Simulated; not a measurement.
# The cost of calculations on GaSiNHCl

GaSiNHCl (SMILES [Si]=[N][GaH][Cl]) has 5 atoms, and is taken here as neutral and with spin multiplicity 1. A run at the CCSD(T)/def2-TZVP level (159 basis functions) took 2.2 min, on 1 thread of an AMD EPYC (Zen 3). Every run below took under five minutes.

Neighbour distances: Ga–Cl 2.16 Å, Ga–N 1.82 Å, Si–N 1.57 Å, Ga–H 1.54 Å. Single points, run with an electronic-structure code. Hardware for each run: 1 thread of an AMD EPYC (Zen 3).

| Method | Basis | Energy (hartree) | Correlation energy (hartree) | HOMO–LUMO gap (eV) | Dipole (D) | Wall time | Notes |
| --- | --- | --- | --- | --- | --- | --- | --- |
| PBE0 | def2-TZVPD (189 functions) | −2729.41339 | – | 6.05 | 2.82 | 28 s | also forces |
| CCSD(T) | def2-TZVP (159 functions) | −2727.57639 | −0.75099 | – | – | 2.2 min | 20 frozen orbitals |

No cost ratio is given, since the runs differ in settings.

Another geometry was used too. Neighbour distances: Ga–Cl 2.09 Å, Ga–N 1.80 Å, Si–N 1.60 Å, Ga–H 1.55 Å. Single point, computed with an electronic-structure code. Settings: def2-SVP (87 functions); no search from other starts. r²SCAN-D4 took 5.1 s on 1 thread of an AMD EPYC (Zen 3). Result: energy −2729.33902 hartree, HOMO–LUMO gap 4.37 eV.

The CCSD(T)/def2-TZVP run was launched with `dft run input.yaml --threads 1 --pin off --max-ram 2610MiB --events-out events.jsonl --progress --plain --runs-dir runs`.

Each time is the wall time of a single run on a shared host, where other jobs can slow it. The program was a development build of December 2026, and later builds may differ in speed. Unless noted, its times include a search for a lower state from other starts. Results belong to these settings; their convergence is not shown here.
